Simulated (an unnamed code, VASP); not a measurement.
# How long does r²SCAN take for Cs2PdBr6?

The system is a crystal of composition Cs2PdBr6. A relaxation of cell and atoms at the r²SCAN+rVV10 level (9 atoms, 4×4×4 k mesh) took 74 min in VASP, with 1 MPI rank on an Intel Xeon (Emerald Rapids).

Starting cell: 9 atoms, space group Fm-3m, edges of 7.470 Å, angles of 60°, 32.76 Å³ per atom. Relaxation of cell and atoms, run with VASP 6.6.1. Settings: plane waves to 550 eV with PAW (Br, Cs_sv, Pd); a 4×4×4 k mesh; no spin polarisation. r²SCAN+rVV10 took 74 min with 1 MPI rank on an Intel Xeon (Emerald Rapids). Result: relaxed volume 32.85 Å³/atom, gap 0.74 eV.

The time of r²SCAN+rVV10 includes a first relaxation with PBE, which took 9.0 min.

Starting cell: 9 atoms, space group Fm-3m, edges of 7.606 Å, angles of 60°, 34.57 Å³ per atom. Relaxation of cell and atoms, run with the unnamed code. Settings: plane waves to 420 eV with PAW; a 6×6×6 k mesh; no spin polarisation. PBE result: relaxed volume 37.00 Å³/atom, gap 0.79 eV.

Each step of the r²SCAN+rVV10 run was launched with `mpirun -np 1 vasp_std > vasp.out`.

Times are wall-clock times, each measured once on a host shared with other jobs, which makes it rough. Gaps are read on the k mesh, which can miss the band edges. The results hold for the settings shown, and need not be converged.
